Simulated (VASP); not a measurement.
The cost of calculations on ZnC2H2O2

The system is a crystal of composition ZnC2H2O2. A run at the r²SCAN level (7 atoms, 14×14×2 k mesh) finished in 50 min in VASP, with 1 MPI rank on an AMD EPYC (Zen 5).

Cell: 7 atoms, space group P3m1, edges of 2.702, 2.702 and 28.721 Å, angles of 90°, 90° and 120°, 25.94 Å³ per atom. Single point with forces, stress and fields on a grid, run with VASP 6.6.1. Settings: plane waves to 600 eV with PAW (C, H, O, Zn); a 14×14×2 k mesh; no spin polarisation. PBE took 21 min with 1 MPI rank on an Intel Xeon. Result: no gap, largest force 1.055 eV/Å.

The forces show that the atoms are well away from equilibrium.

Another cell: 7 atoms, space group P3m1, edges of 2.718, 2.718 and 28.887 Å, angles of 90°, 90° and 120°, 26.39 Å³ per atom. Single point with forces and stress, computed with VASP 6.6.1. Settings: plane waves to 660 eV with PAW (C, H, O, Zn); a 14×14×2 k mesh; no spin polarisation. r²SCAN took 50 min with 1 MPI rank on an AMD EPYC (Zen 5). Result: no gap, largest force 0.869 eV/Å.

The forces show that the atoms are well away from equilibrium. The time of r²SCAN includes a first step with PBE, which took 16 min.

Each step of the r²SCAN run was launched with:
    mpirun -np 1 vasp_std > vasp.out

Times are wall-clock times, each measured once on a shared host, where other jobs can slow it. The results hold for the settings shown, and need not be converged.
